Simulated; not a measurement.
C3H11AlOS at 12 levels of theory: results, times and hardware

C3H11AlOS (SMILES C[O][Al-]([CH3])([CH3])[SH2+]) has 17 atoms, and is taken here as neutral and with spin multiplicity 1. A run at the CCSD(T)/def2-SVP level (147 basis functions) took 13 s, on 8 threads of an Arm Neoverse V2. Every run below took under a minute.

Neighbour distances include: Al–S 2.63 Å, Al–O 1.72 Å, Al–C 1.95 to 1.97 Å, C–O 1.39 Å. Single points, run with an electronic-structure code. Each run used 8 threads of an Arm Neoverse V2.

Method     Basis                       Energy (hartree)  Correlation energy (hartree)  HOMO–LUMO gap (eV)  Dipole (D)  Wall time  Notes
LDA        def2-TZVPP (362 functions)  −832.81518        –                             4.38                –           1.9 s
revPBE-D4  def2-TZVPP (362 functions)  −836.79334        –                             4.33                –           2.1 s
B97M-V     def2-TZVPP (362 functions)  −836.77246        –                             4.91                –           9.0 s
r²SCAN-D4  def2-TZVPP (362 functions)  −836.78676        –                             4.90                3.31        4.8 s      also forces
HF         cc-pVTZ (342 functions)     −834.48173        –                             –                   3.48        3.8 s      also forces
BHLYP-D4   def2-TZVPP (362 functions)  −836.85009        –                             8.90                –           3.8 s
HSE06-D4   def2-TZVPP (362 functions)  −836.44763        –                             5.92                –           4.0 s
PBE0-D4    def2-TZVPP (362 functions)  −836.47341        –                             6.71                –           3.6 s
B2PLYP     def2-TZVPP (362 functions)  −836.53829        –                             –                   –           6.5 s      14 frozen orbitals
MP2        def2-TZVPP (362 functions)  −835.53568        −1.05254                      –                   –           5.5 s      14 frozen orbitals
RPA@PBE    def2-TZVPP (362 functions)  −836.19599        −1.78134                      –                   –           8.5 s      14 frozen orbitals
CCSD(T)    def2-SVP (147 functions)    −834.97183        −0.93728                      –                   –           13 s       14 frozen orbitals

On like hardware and at like settings, B2PLYP/def2-TZVPP took about 3.5 times as long as LDA/def2-TZVPP, MP2/def2-TZVPP about 2.9 times and RPA@PBE/def2-TZVPP about 4.5 times. No ratio to LDA/def2-TZVPP is drawn for r²SCAN-D4/def2-TZVPP or CCSD(T)/def2-SVP, since the runs differ in settings.

The CCSD(T)/def2-SVP run was launched with:
    dft run in.yaml --threads 8 --pin off --events-out ev --progress --plain --max-ram 18278MiB

Times are wall-clock times, each measured once on a shared host, where other jobs can slow it. The times of the program are those of a development build of December 2026. Unless noted, its times include a search for a lower state from other starts. Results belong to these settings; their convergence is not shown here.
